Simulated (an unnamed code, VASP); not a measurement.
# The cost of calculations on PtSe2

The system is a crystal of composition PtSe2. A relaxation of cell and atoms at the r²SCAN+rVV10 level (6 atoms, 6×6×6 k mesh) needed 2.0 min in the unnamed code, on 2 threads of an AMD EPYC 7R13 (Zen 3).

Starting cell: 6 atoms, space group I-42d, edges of 5.722 Å, angles of 122.1°, 122.1° and 86.4°, 21.32 Å³ per atom. Relaxation of cell and atoms, run with the unnamed code. Further output: fields on a grid. Settings: plane waves to 500 eV with PAW; a 6×6×6 k mesh; no spin polarisation. r²SCAN+rVV10 took 2.0 min on 2 threads of an AMD EPYC 7R13 (Zen 3). Result: relaxed volume 22.93 Å³/atom, no gap.

The cell is the same as at the start above. Single point with forces and stress, computed with VASP 6.6.1. Settings: plane waves to 500 eV with PAW (Pt, Se); a 6×6×6 k mesh; no spin polarisation; PBEsol. Result: no gap, pressure 0.1 GPa, largest force 0.020 eV/Å.

The r²SCAN+rVV10 run was launched with `dft run input.yaml --threads 2 --pin off --max-ram 20275MiB --backend cpu --events-out ev --progress --plain --runs-dir out`.

Each time is the wall time of a single run on a shared host, where other jobs can slow it. The times of the unnamed code are those of a development build of December 2026. Results belong to these settings; their convergence is not shown here.
